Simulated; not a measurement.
# Timings for SnSiH4ClF: PBE, CCSD(T) and more

SnSiH4ClF has 8 atoms, and is taken here with a charge of −1 and with spin multiplicity 2. A run at the CCSD(T)/x2c-SVPall level (106 basis functions) took 6.9 min, on 1 thread of an Arm Neoverse V1. Every run below took under ten minutes.

Neighbour distances include: Sn–Cl 2.56 Å, Sn–Si 2.77 Å, Sn–F 1.99 Å, Sn–H 1.77 Å. Single points, computed with an electronic-structure code. Settings: def2-SVP (96 functions); unrestricted; core potential. Hardware for each run: 1 thread of an AMD EPYC 7R13 (Zen 3).

| Method | Energy (hartree) | Correlation energy (hartree) | Wall time | Notes |
| --- | --- | --- | --- | --- |
| PBE | −1065.57024 | – | 3.6 s |  |
| HF | −1063.30661 | – | 2.7 s |  |
| B3LYP | −1066.12649 | – | 8.1 s |  |
| ωB97M-V | −1065.87814 | – | 24 s |  |
| MP2 | −1063.83685 | −0.53025 | 3.9 s | 15 frozen orbitals |

No ratio to PBE is drawn for B3LYP, ωB97M-V or MP2, because of searches for a lower state.

Another geometry was used too. Neighbour distances include: Sn–Cl 2.33 Å, Sn–Si 2.56 Å, Sn–F 1.92 Å, Sn–H 1.70 Å. Single point with forces, run with an electronic-structure code. Settings: x2c-SVPall (106 functions); unrestricted. CCSD(T) (29 frozen orbitals) took 6.9 min on 1 thread of an Arm Neoverse V1. Result: energy −7025.78089 hartree, correlation energy −0.59581 hartree.

The CCSD(T)/x2c-SVPall run was launched with `dft run input.yaml --threads 1 --pin off --max-ram 2610MiB --events-out events.jsonl --progress --plain --runs-dir runs`.

Times are wall-clock times, each measured once on a host shared with other jobs, which makes it rough. The program was a development build of December 2026, and later builds may differ in speed. Unless noted, its times include a search for a lower state from other starts. Results belong to these settings; their convergence is not shown here.
